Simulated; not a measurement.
# What PBE and PBE0 cost for C2Mo2

C2Mo2 has 4 atoms, and is taken here with a charge of −1 and with spin multiplicity 2. A run at the PBE0-D4/def2-TZVPD level (154 basis functions) finished in 6.5 s, on 4 threads of an Arm Neoverse V1, building on an earlier run. Every run below took under a minute.

Neighbour distances: Mo–Mo 2.16 Å, Mo–C 1.89 to 1.99 Å, C–C 1.36 Å. Single points, computed with an electronic-structure code. Settings: def2-TZVPD (154 functions); unrestricted; no search from other starts; core potential; started from an earlier run. Hardware for each run: 4 threads of an Arm Neoverse V1.

| Method | Energy (hartree) | Wall time |
| --- | --- | --- |
| PBE-D4 | −212.49675 | 12 s |
| r²SCAN-D4 | −212.53883 | 10 s |
| PBE0-D4 | −212.38214 | 6.5 s |

No ratio to PBE-D4 is drawn for r²SCAN-D4 or PBE0-D4, because of a start from an earlier run. The highest filled level lies above zero in at least one run, where the extra charge is then held only by the finite basis. ⟨S²⟩ of the unrestricted determinant reaches 2.66, against 0.75 for a pure spin state.

The PBE0-D4 run was launched with `dft run in.yaml --threads 4 --pin off --events-out ev --progress --plain --max-ram 3916MiB`.

Times are wall-clock times, each measured once on a shared host, where other jobs can slow it. The times of the program are those of a development build of December 2026. Results belong to these settings; their convergence is not shown here.
